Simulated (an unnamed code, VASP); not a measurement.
# MgAu2Zn: results and run times by method

The system is a crystal of composition MgAu2Zn. A relaxation of cell and atoms at the r²SCAN level (4 atoms, 12×12×12 k mesh) finished in 2.0 min in the unnamed code, on 1 thread of an Arm Neoverse V2.

Starting cell: 4 atoms, space group Fm-3m, edges of 4.583 Å, angles of 60°, 17.02 Å³ per atom. Relaxation of cell and atoms, run with the unnamed code. Settings: plane waves to 500 eV with PAW; a 12×12×12 k mesh; no spin polarisation. r²SCAN took 2.0 min on 1 thread of an Arm Neoverse V2. Result: relaxed volume 16.43 Å³/atom, no gap.

The cell is the same as at the start above. Single point, computed with VASP 6.6.1. Settings: plane waves to 600 eV with PAW (Au, Mg, Zn); a 6×6×6 k mesh; no spin polarisation; PBE. Result: no gap, pressure −0.3 GPa.

The r²SCAN run was launched with `dft run input.yaml --threads 1 --pin off --max-ram 2560MiB --backend cpu --events-out ev --progress --plain --runs-dir out`.

Each time is the wall time of a single run on a host shared with other jobs, which makes it rough. The unnamed code was a development build of December 2026, and later builds may differ in speed. The results hold for the settings shown, and need not be converged.
